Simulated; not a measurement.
# How long does PBE0 take for C18H14S2?

C18H14S2 has 34 atoms, and is taken here with a charge of +1 and with spin multiplicity 2. A run at the PBE0-D4/def2-TZVP level (716 basis functions) took 20 s, on one NVIDIA H100 GPU and 2 threads of an AMD EPYC 7R13 (Zen 3).

Neighbour distances: C–S 1.77 Å, C–C 1.40 to 1.48 Å, S–H 1.36 Å, C–H 1.10 Å. Single points, run with an electronic-structure code. Settings: def2-TZVP (716 functions); unrestricted; no search from other starts; density fitting. Each one ran with one NVIDIA H100 GPU and 2 threads of an AMD EPYC 7R13 (Zen 3).
- PBE-D4 (started from an earlier run): 19 s; energy −1489.57773 hartree
- PBE0-D4: 20 s; energy −1489.68011 hartree
- ωB97X-V (started from an earlier run): 25 s; energy −1490.41402 hartree

No ratio to PBE-D4 is drawn for PBE0-D4 or ωB97X-V, because of different settings or a start from an earlier run.

The PBE0-D4 run was launched with `dft run in.yaml --threads 2 --pin off --events-out ev --progress --plain --max-ram 32768MiB --backend cuda --devices 0, --max-vram 18GiB`.

Each time is the wall time of a single run on a shared host, where other jobs can slow it. Other jobs may have used the GPU too. The program was a development build of December 2026, and later builds may differ in speed. The results hold for the settings shown, and need not be converged.
